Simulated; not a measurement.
# How long does CCSD(T) take for C4H11PSi2?

C4H11PSi2 (SMILES C[SiH]1C=CC[SiH]1P) has 18 atoms, and is taken here as neutral and with spin multiplicity 1. A run at the CCSD(T)/def2-SVP level (165 basis functions) finished in 32 s, on 4 threads of an Arm Neoverse V2. Every run below took under a minute.

Neighbour distances include: Si–P 2.28 Å, Si–Si 2.34 Å, Si–C 1.88 to 1.92 Å, C–C 1.35 to 1.51 Å. Single points, run with an electronic-structure code. Hardware for each run: 4 threads of an Arm Neoverse V2.
- MP2 (def2-TZVPP, 404 functions; 19 frozen orbitals): 11 s; energy −1077.63639 hartree, correlation energy −1.06589 hartree
- CCSD(T) (def2-SVP, 165 functions; 19 frozen orbitals): 32 s; energy −1077.06614 hartree, correlation energy −0.98935 hartree

No ratio is drawn from the two times, since the runs differ in settings.

Another geometry was used too. Neighbour distances include: Si–P 2.25 Å, Si–Si 2.32 Å, Si–C 1.89 to 1.92 Å, C–C 1.33 to 1.50 Å. Single point, computed with an electronic-structure code. Settings: def2-SVP (165 functions); no search from other starts. r²SCAN-D4 took 2.4 s on 4 threads of an Arm Neoverse V2. Result: energy −1078.80696 hartree.

The CCSD(T)/def2-SVP run was launched with `dft run input.yaml --threads 4 --pin off --max-ram 7830MiB --events-out events.jsonl --progress --plain --runs-dir runs`.

Times are wall-clock times, each measured once on a shared host, where other jobs can slow it. The program was a development build of December 2026, and later builds may differ in speed. Unless noted, its times include a search for a lower state from other starts. The results hold for the settings shown, and need not be converged.
